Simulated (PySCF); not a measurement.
# Timings for C3H5Cl2F: B97-D, PBE0 and more

C3H5Cl2F (SMILES CC(F)C(Cl)Cl) has 11 atoms, and is taken here as neutral and with spin multiplicity 1. An NMR calculation at the PBE0/def2-SVP level (117 basis functions) took 6.9 s in PySCF, on 1 thread of an Arm Neoverse V2.

Neighbour distances: C–Cl 1.79 to 1.80 Å, C–F 1.38 Å, C–C 1.52 to 1.53 Å, C–H 1.10 Å. NMR calculations, run with PySCF 2.14.0 (with in-house routines). Settings: density fitting. Hardware for each run: 1 thread of an Arm Neoverse V2.

| Method | Basis | Mean C shielding (ppm) | Mean H shielding (ppm) | HOMO–LUMO gap (eV) | Wall time |
| --- | --- | --- | --- | --- | --- |
| B97-D | pcSseg-1 (141 functions) | 108.1 | 28.52 | 6.14 | 14 s |
| BHandHLYP | pcSseg-1 (141 functions) | 117.2 | 28.67 | 11.10 | 9.4 s |
| PBE0 | def2-SVP (117 functions) | 127.6 | 28.70 | 8.91 | 6.9 s |

With matching settings and hardware, BHandHLYP/pcSseg-1 took about 0.67 times as long as B97-D/pcSseg-1. A ratio under one can come from fewer iterations or a quieter host. No ratio to B97-D/pcSseg-1 is drawn for PBE0/def2-SVP, since the runs differ in settings.

Times are wall-clock times, each measured once on a shared host, where other jobs can slow it. The results hold for the settings shown, and need not be converged.
